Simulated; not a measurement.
# SnCl2 at 7 levels of theory: results, times and hardware

The system is a crystal of composition SnCl2. A run at the G₀W₀@PBE level (3 atoms, 4×4×4 k mesh) finished in 25 min, on 2 threads of an Intel Xeon at 2.5 GHz (Skylake/Cascade Lake).

Cell: 3 atoms, space group Fm-3m, edges of 4.860 Å, angles of 59.9°, 27.01 Å³ per atom. Single points, run with an electronic-structure code. Settings: no spin polarisation. Each run used 2 threads of an Intel Xeon at 2.5 GHz (Skylake/Cascade Lake).

| Method | Basis | k mesh | Gap (eV) | Pressure (GPa) | Wall time | Notes |
| --- | --- | --- | --- | --- | --- | --- |
| PBE | PAW, 420 eV | 6×6×6 | 2.72 | 1.8 | 7.2 s | also forces, stress and bands on a path |
| r²SCAN | PAW, 500 eV | 6×6×6 | 3.03 | 0.8 | 9.6 s | also forces, stress, bands on a path and fields on a grid |
| HSE06 | PAW, 420 eV | 4×4×4 | 3.52 | 1.0 | 2.7 min | also forces, stress, bands on a path and fields on a grid |
| PBE0 | PAW, 420 eV | 4×4×4 | 4.21 | 1.0 | 2.3 min | also forces, stress and bands on a path |
| G₀W₀@PBE | PAW, 420 eV | 4×4×4 | 3.87 | – | 25 min | 600 empty bands; screening to 220 eV; contour deformation |

No ratio to PBE is drawn for the higher levels, since the runs differ in settings. The 3.87 eV of G₀W₀@PBE is a quasiparticle gap; its starting point has 2.66 eV.

Starting cell: 3 atoms, space group R-3m, edges of 6.095 Å, angles of 41.4°, 29.80 Å³ per atom. Relaxations of cell and atoms, computed with an electronic-structure code. Further output: fields on a grid. Settings: a 6×6×6 k mesh; no spin polarisation. Each one ran with 2 threads of an Intel Xeon at 2.5 GHz (Skylake/Cascade Lake).

| Method | Basis | Relaxed volume (Å³/atom) | Gap (eV) | Wall time |
| --- | --- | --- | --- | --- |
| PBE-D4 | PAW, 420 eV | 29.86 | 2.41 | 32 s |
| r²SCAN+rVV10 | PAW, 500 eV | 27.01 | 2.98 | 5.0 min |

No ratio is drawn from the two times, since the runs differ in settings.

The G₀W₀@PBE run was launched with `dft run input.yaml --threads 2 --pin off --max-ram 2211MiB --backend cpu --events-out ev --progress --plain --runs-dir out`.

Each time is the wall time of a single run on a shared host, where other jobs can slow it. The times of the program are those of a development build of December 2026. Gaps are read on the k mesh, which can miss the band edges. The results hold for the settings shown, and need not be converged.
